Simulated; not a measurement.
# Timings for CH6GaInSi: HF and r²SCAN

CH6GaInSi has 10 atoms, and is taken here as neutral and with spin multiplicity 1. A run at the r²SCAN-D4/def2-SVP level (120 basis functions) took 2.2 s, on 2 threads of an Intel Xeon Platinum 8375C (Ice Lake).

Neighbour distances include: In–Si 2.94 Å, Ga–Si 2.87 Å, Si–C 1.95 Å, Si–H 1.52 to 1.53 Å. No bond of normal length joins CH5GaInSi and H, which come within 2.26 Å. Single points, computed with an electronic-structure code. Hardware for each run: 2 threads of an Intel Xeon Platinum 8375C (Ice Lake).
- r²SCAN-D4 (def2-SVP, 120 functions; no search from other starts; core potential): 2.2 s; energy −2445.79552 hartree, HOMO–LUMO gap 2.58 eV
- HF (STO-3G, 65 functions): 5.7 s; energy −7910.03375 hartree

No cost ratio is given, since the runs differ in settings.

The r²SCAN-D4/def2-SVP run was launched with `dft run input.yaml --threads 2 --pin off --max-ram 4350MiB --events-out events.jsonl --progress --plain --runs-dir runs`.

Each time is the wall time of a single run on a shared host, where other jobs can slow it. The program was a development build of December 2026, and later builds may differ in speed. Unless noted, its times include a search for a lower state from other starts. Results belong to these settings; their convergence is not shown here.
